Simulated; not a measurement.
What PBE and B3LYP cost for C2H3OS

C2H3OS has 7 atoms, and is taken here with a charge of −1 and with spin multiplicity 1. A run at the B3LYP-D4/def2-TZVPPD level (216 basis functions) took 7.0 s, on 2 threads of an Arm Neoverse V2.

Neighbour distances: C–O 1.21 to 1.47 Å, C–H 1.09 to 1.10 Å. No bond of normal length joins C2H3O and S, which come within 2.47 Å. Single points, run with an electronic-structure code. Settings: def2-TZVPPD (216 functions). Each run used 2 threads of an Arm Neoverse V2.

Method     Energy (hartree)  HOMO–LUMO gap (eV)  Wall time
PBE-D4     −550.98825        –                   9.5 s
r²SCAN-D4  −551.21161        –                   20 s
B3LYP-D4   −551.35605        –                   7.0 s
PBE0-D4    −550.99797        1.98                4.2 s
ωB97M-V    −551.22344        –                   16 s

At the same numerical settings on the same kind of machine, r²SCAN-D4 took about 2.1 times as long as PBE-D4, and ωB97M-V about 1.7 times.

The B3LYP-D4 run was launched with:
    dft run in.yaml --threads 2 --pin off --events-out ev --progress --plain --max-ram 4352MiB

Times are wall-clock times, each measured once on a shared host, where other jobs can slow it. The times of the program are those of a development build of December 2026. Unless noted, its times include a search for a lower state from other starts. The results hold for the settings shown, and need not be converged.
